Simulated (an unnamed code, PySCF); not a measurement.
# HfHOF3: results and run times by method

HfHOF3 has 6 atoms, and is taken here as neutral and with spin multiplicity 1. A run at the ωB97M-V/def2-TZVPP level (194 basis functions) finished in 38 s in PySCF, on 2 threads of an Intel Xeon 6975P-C (Granite Rapids).

Neighbour distances: Hf–F 1.84 Å, Hf–O 1.85 Å, Hf–H 2.51 Å, O–H 0.96 Å. Single point, computed with PySCF 2.14.0. Settings: def2-TZVPP (194 functions); density fitting; core potential. ωB97M-V took 38 s on 2 threads of an Intel Xeon 6975P-C (Granite Rapids). Result: energy −423.69788 hartree, HOMO–LUMO gap 13.21 eV, dipole 2.11 D.

Neighbour distances at the start: Hf–F 1.72 to 2.33 Å, Hf–O 2.37 Å, Hf–H 2.28 Å, O–H 0.96 Å. Geometry optimisation, computed with the unnamed code. Settings: def2-SVP (93 functions); core potential; PBE-D4. Result: energy −423.07490 hartree, dipole 2.76 D.

The ωB97M-V/def2-TZVPP run was launched with `python input.py`.

Times are wall-clock times, each measured once on a shared host, where other jobs can slow it. The unnamed code was a development build of December 2026. Results belong to these settings; their convergence is not shown here.
